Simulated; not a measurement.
# How long does CCSD(T) take for C3H13GaOSi?

C3H13GaOSi has 19 atoms, and is taken here as neutral and with spin multiplicity 1. A run at the CCSD(T)/def2-TZVPP level took 12 s, on one NVIDIA H100 GPU and 2 threads of an AMD EPYC 7R13 (Zen 3). Every run below took under a minute.

Neighbour distances include: Ga–O 2.21 Å, Ga–C 1.98 to 1.99 Å, Si–O 1.70 Å, Si–H 1.48 to 1.49 Å. Single points, run with an electronic-structure code. Settings: def2-TZVPP.

| Method | Energy (hartree) | Dipole (D) | Wall time | Hardware | Notes |
| --- | --- | --- | --- | --- | --- |
| LDA | −2405.92679 | 3.12 | 1.2 s | 8 threads, AMD EPYC 9R45 (Zen 5) | also forces |
| PBE-D4 | −2411.15334 | 3.13 | 1.5 s | 8 threads, AMD EPYC 9R45 (Zen 5) | also forces |
| B97M-V | −2411.38871 | 3.11 | 4.8 s | 8 threads, AMD EPYC 9R45 (Zen 5) | also forces |
| r²SCAN-D4 | −2411.70504 | 3.19 | 2.4 s | 8 threads, AMD EPYC 9R45 (Zen 5) | also forces |
| B3LYP-D4 | −2411.96607 | 3.25 | 3.1 s | 8 threads, AMD EPYC 9R45 (Zen 5) | also forces |
| PBE0-D4 | −2411.25164 | 3.23 | 3.1 s | 8 threads, AMD EPYC 9R45 (Zen 5) | also forces |
| ωB97M-V | −2411.61443 | 3.25 | 6.1 s | 8 threads, AMD EPYC 9R45 (Zen 5) | also forces |
| PBE-QIDH | −2410.80001 | – | 3.8 s | 8 threads, AMD EPYC 9R45 (Zen 5) |  |
| MP2 | −2409.52393 | – | 3.0 s | 8 threads, AMD EPYC 9R45 (Zen 5) |  |
| CCSD(T) | −2409.47570 | – | 12 s | 1 × NVIDIA H100 + 2 threads, AMD EPYC 7R13 (Zen 3) |  |

With matching settings and hardware, r²SCAN-D4 took about 1.5 times as long as PBE-D4, and ωB97M-V about 4.0 times. No ratio to PBE-D4 is drawn for PBE-QIDH, MP2 or CCSD(T), since the runs differ in hardware or settings.

The MP2 run was launched with `dft run input.yaml --threads 8 --pin off --max-ram 18432MiB --backend cpu --events-out ev --progress --plain --runs-dir out`.

Times are wall-clock times, each measured once on a host shared with other jobs, which makes it rough. Other jobs may have used the GPU too. The program was a development build of December 2026, and later builds may differ in speed. Unless noted, its times include a search for a lower state from other starts. The results hold for the settings shown, and need not be converged.
